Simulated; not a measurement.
# Timings for CH7ClO2Si2: PBE, CCSD(T) and more

CH7ClO2Si2 (SMILES O[SiH](O)C[SiH2]Cl) has 13 atoms, and is taken here as neutral and with spin multiplicity 1. A run at the CCSD(T)/def2-TZVPP level (317 basis functions) finished in 6.0 s, on one NVIDIA H100 GPU and 2 threads of an AMD EPYC 7R13 (Zen 3). Every run below took under ten seconds.

Neighbour distances include: Si–Cl 2.08 Å, Si–O 1.64 Å, Si–C 1.86 Å, Si–H 1.48 Å. Single points, run with an electronic-structure code. Each run used one NVIDIA H100 GPU and 2 threads of an AMD EPYC 7R13 (Zen 3).

| Method | Basis | Energy (hartree) | Correlation energy (hartree) | HOMO–LUMO gap (eV) | Dipole (D) | Wall time | Notes |
| --- | --- | --- | --- | --- | --- | --- | --- |
| PBE-D4 | def2-TZVPP (317 functions) | −1231.54786 | – | 6.44 | 1.18 | 2.2 s | also forces |
| r²SCAN-D4 | def2-TZVPP (317 functions) | −1232.07430 | – | 7.20 | 1.24 | 3.8 s | also forces |
| B3LYP-D4 | def2-TZVPP (317 functions) | −1232.32973 | – | 8.27 | 1.27 | 2.8 s | also forces |
| PBE0-D4 | def2-TZVPP (317 functions) | −1231.65318 | – | 8.70 | – | 2.3 s |  |
| ωB97X-V | def2-TZVPP (317 functions) | −1232.03045 | – | 13.10 | – | 2.8 s |  |
| B2PLYP | def2-TZVPP (317 functions) | −1231.74539 | – | – | – | 2.6 s | 18 frozen orbitals |
| MP2 | def2-QZVPP (591 functions) | −1230.56237 | −1.17921 | – | – | 3.6 s | 18 frozen orbitals |
| CCSD(T) | def2-TZVPP (317 functions) | −1230.52970 | −1.18701 | – | – | 6.0 s | 18 frozen orbitals |

No ratio to PBE-D4/def2-TZVPP is drawn for the higher levels, because of different settings or a GPU on a shared host.

The CCSD(T)/def2-TZVPP run was launched with `dft run in.yaml --threads 2 --pin off --events-out ev --progress --plain --max-ram 22528MiB --backend cuda --devices 0, --max-vram 18GiB`.

Times are wall-clock times, each measured once on a shared host, where other jobs can slow it. Other jobs may have used the GPU too. The times of the program are those of a development build of December 2026. Unless noted, its times include a search for a lower state from other starts. The results hold for the settings shown, and need not be converged.
